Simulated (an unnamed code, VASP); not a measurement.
# TiAg3: PBEsol and r²SCAN

The system is a crystal of composition TiAg3. A relaxation of cell and atoms at the r²SCAN level (4 atoms, 6×6×6 k mesh) finished in 9.7 min in VASP, with 1 MPI rank on an Intel Xeon Platinum 8488C (Sapphire Rapids).

Starting cell: 4 atoms, space group Pm-3m, edges of 3.975 Å, angles of 90°, 15.71 Å³ per atom. Relaxation of cell and atoms, computed with VASP 6.6.1. Settings: plane waves to 550 eV with PAW (Ag, Ti_sv); a 6×6×6 k mesh; no spin polarisation. r²SCAN took 9.7 min with 1 MPI rank on an Intel Xeon Platinum 8488C (Sapphire Rapids). Result: relaxed volume 17.46 Å³/atom, no gap.

The time of r²SCAN includes a first relaxation with PBE, which took 93 s. A busy host probably lengthened the run of r²SCAN.

Starting cell: 4 atoms, space group Pm-3m, edges of 3.949 Å, angles of 90°, 15.40 Å³ per atom. Relaxation of cell and atoms, computed with the unnamed code. Settings: plane waves to 420 eV with PAW; a 6×6×6 k mesh; no spin polarisation; PBEsol. Result: relaxed volume 16.88 Å³/atom, no gap.

Each step of the r²SCAN run was launched with `mpirun -np 1 vasp_std > vasp.out`.

Each time is the wall time of a single run on a host shared with other jobs, which makes it rough. The results hold for the settings shown, and need not be converged.
